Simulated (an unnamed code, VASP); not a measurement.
# CeCuAl3 at 2 levels of theory: results, times and hardware

The system is a crystal of composition CeCuAl3. A run at the r²SCAN level (5 atoms, 10×10×10 k mesh) finished in 35 s in the unnamed code, on 4 threads of an AMD EPYC 7R43 (Zen 3).

Cell: 5 atoms, space group I4mm, edges of 6.154 Å, angles of 139.5°, 139.5° and 58.6°, 19.49 Å³ per atom. Single point with forces, stress and populations, run with VASP 6.6.1. Settings: plane waves to 600 eV with PAW (Al, Ce, Cu); an 8×8×8 k mesh; spin-polarised; PBE+U (U = 5 eV on Ce). Result: no gap, pressure −2.9 GPa, largest force 0.204 eV/Å, net moment 0.22 μB.

Another cell: 5 atoms, space group I4mm, edges of 6.094 Å, angles of 139.4°, 139.4° and 58.8°, 18.99 Å³ per atom. Single point with forces and stress, computed with the unnamed code. Settings: plane waves to 500 eV with PAW; a 10×10×10 k mesh; no spin polarisation. r²SCAN took 35 s on 4 threads of an AMD EPYC 7R43 (Zen 3). Result: no gap, pressure −1.8 GPa, largest force 0.074 eV/Å.

The r²SCAN run was launched with `dft run input.yaml --threads 4 --pin off --max-ram 7168MiB --backend cpu --events-out ev --progress --plain --runs-dir out`.

Times are wall-clock times, each measured once on a shared host, where other jobs can slow it. The unnamed code was a development build of December 2026, and later builds may differ in speed. Some runs may not have reached the lowest state. The results hold for the settings shown, and need not be converged.
